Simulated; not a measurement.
# CaGaPO: results and run times by method

CaGaPO has 4 atoms, and is taken here as neutral and with spin multiplicity 1. A run at the CCSD(T)/def2-TZVPP level (157 basis functions) needed 1.8 min, on 2 threads of an Arm Neoverse N1. Every run below took under five minutes.

Neighbour distances include: Ca–Ga 2.74 Å, Ga–P 2.19 Å, Ga–O 1.79 Å, Ca–P 2.87 Å. Single points, computed with an electronic-structure code. Each run used 2 threads of an Arm Neoverse N1.
- PBE0 (def2-TZVPD, 173 functions; also forces): 13 s; energy −3018.46715 hartree, HOMO–LUMO gap 2.25 eV, dipole 7.88 D
- CCSD(T) (def2-TZVPP, 157 functions; 20 frozen orbitals): 1.8 min; energy −3016.53073 hartree, correlation energy −0.86764 hartree

No ratio is drawn from the two times, since the runs differ in settings.

Another geometry was used too. Neighbour distances include: Ca–Ga 2.94 Å, Ga–P 2.37 Å, Ga–O 1.69 Å, Ca–P 2.63 Å. Single point, computed with an electronic-structure code. Settings: def2-SVP (88 functions); no search from other starts. r²SCAN-D4 took 4.2 s on 2 threads of an Arm Neoverse N1. Result: energy −3018.44446 hartree.

The CCSD(T)/def2-TZVPP run was launched with `dft run input.yaml --threads 2 --pin off --max-ram 4350MiB --events-out events.jsonl --progress --plain --runs-dir runs`.

Times are wall-clock times, each measured once on a shared host, where other jobs can slow it. The times of the program are those of a development build of December 2026. Unless noted, its times include a search for a lower state from other starts. The results hold for the settings shown, and need not be converged.
